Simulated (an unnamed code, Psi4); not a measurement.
# How long does CCSD(T) take for BiF3?

BiF3 has 4 atoms, and is taken here as neutral and with spin multiplicity 1. A run at the CCSD(T)/def2-TZVPP level (143 basis functions) finished in 20 s in the unnamed code, on 4 threads of an AMD EPYC 7R43 (Zen 3), building on an earlier run.

Neighbour distances: Bi–F 2.02 Å. Single points, computed with the unnamed code. Settings: no search from other starts; core potential; started from an earlier run. Hardware for each run: 4 threads of an AMD EPYC 7R43 (Zen 3).

| Method | Basis | Energy (hartree) | Correlation energy (hartree) | HOMO–LUMO gap (eV) | Dipole (D) | Wall time | Notes |
| --- | --- | --- | --- | --- | --- | --- | --- |
| LDA | def2-TZVP (143 functions) | −512.22968 | – | 6.00 | – | 0.45 s |  |
| PBE-D4 | def2-TZVP (143 functions) | −514.15844 | – | 6.01 | – | 0.70 s |  |
| B97M-V | def2-TZVP (143 functions) | −514.29111 | – | 6.48 | – | 3.2 s |  |
| r²SCAN-D4 | def2-TZVP (143 functions) | −514.38027 | – | 6.66 | 5.01 | 1.4 s | also forces |
| HF | def2-TZVP (143 functions) | −512.07679 | – | 14.54 | – | 0.50 s |  |
| CAM-B3LYP-D4 | def2-TZVP (143 functions) | −514.30771 | – | 10.53 | – | 1.0 s |  |
| PBE0-D4 | def2-TZVP (143 functions) | −514.11043 | – | 8.27 | – | 0.85 s |  |
| r²SCAN0-D4 | def2-TZVP (143 functions) | −514.26578 | – | 8.73 | – | 1.5 s |  |
| PBE-QIDH | def2-TZVP (143 functions) | −513.84335 | – | – | – | 1.6 s | 7 frozen orbitals |
| MP2 | def2-TZVP (143 functions) | −513.27046 | −1.19365 | – | – | 0.95 s | 7 frozen orbitals |
| RPA@PBE | def2-TZVP (143 functions) | −513.66495 | −1.66470 | – | – | 1.6 s | 7 frozen orbitals |
| CCSD(T) | def2-TZVPP (143 functions) | −513.26612 | −1.18931 | – | – | 20 s | 7 frozen orbitals |

No ratio to PBE-D4/def2-TZVP is drawn for the higher levels, because of different settings or a start from an earlier run.

Neighbour distances: Bi–F 2.02 Å. Single points, computed with Psi4 1.11. Settings: core potential.

| Method | Basis | Energy (hartree) | Correlation energy (hartree) | HOMO–LUMO gap (eV) | Dipole (D) | Notes |
| --- | --- | --- | --- | --- | --- | --- |
| B97M-V | def2-TZVPP (143 functions) | −514.29088 | – | 6.36 | 5.59 |  |
| HF | def2-SVPD (101 functions) | −511.70403 | – | 14.42 | 6.51 |  |
| CAM-B3LYP | def2-QZVP (253 functions) | −514.32872 | – | 10.42 | 5.79 | density fitting |
| DSD-PBEP86 | def2-SVPD (101 functions) | −513.04140 | – | – | – | 7 frozen orbitals; density fitting for correlation |
| MP2 | def2-TZVPP (167 functions) | −513.29857 | −1.22079 | – | – | 7 frozen orbitals; density fitting for correlation; Cartesian functions |
| MP3 | def2-SVPD (101 functions) | −512.41994 | −0.71591 | – | – | 7 frozen orbitals |
| CCSD | def2-SVPD (101 functions) | −512.43852 | −0.73449 | – | – | 7 frozen orbitals |

No ratio to B97M-V/def2-TZVPP is drawn for the higher levels, since the runs differ in hardware and settings.

The CCSD(T)/def2-TZVPP run was launched with `dft run in.yaml --threads 4 --pin off --events-out ev --progress --plain --max-ram 3916MiB`.

Each time is the wall time of a single run on a host shared with other jobs, which makes it rough. The unnamed code was a development build of December 2026, and later builds may differ in speed. Results belong to these settings; their convergence is not shown here.
